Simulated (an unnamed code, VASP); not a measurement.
# The cost of calculations on Cd13Zn3Se3S13

The system is an interface cell of composition Cd13Zn3Se3S13. A run at the HSE06 level (32 atoms, 4×3×1 k mesh) finished in 47 s in the unnamed code, on one NVIDIA GB300 GPU and 8 threads of an Arm Neoverse V2.

Cell: 32 atoms, edges of 4.119, 5.824 and 32.559 Å, angles of 90°. Single point with forces, populations and analysis of states, computed with the unnamed code. Settings: plane waves to 420 eV with PAW; a 4×3×1 k mesh; no spin polarisation. HSE06 took 47 s on one NVIDIA GB300 GPU and 8 threads of an Arm Neoverse V2. Result: gap 2.10 eV, largest force 0.061 eV/Å.

The cell is the same as above. Single point with forces, stress and fields on a grid, computed with VASP 6.6.1. Settings: plane waves to 400 eV with PAW (Cd, S, Se, Zn); a 6×4×1 k mesh; no spin polarisation; PBEsol with 1 MPI rank on an Intel Xeon (Emerald Rapids). Result: gap 0.97 eV, largest force 0.021 eV/Å.

The HSE06 run was launched with `dft run in.yaml --threads 8 --pin off --max-ram 118750MiB --runs-dir r --events-out ev --progress --plain --backend cuda --devices 0,`.

Each time is the wall time of a single run on a shared host, where other jobs can slow it. Other jobs may have used the GPU too. The times of the unnamed code are those of a development build of December 2026. Gaps lie between the cell's highest filled and lowest empty level on the k mesh. The results hold for the settings shown, and need not be converged.
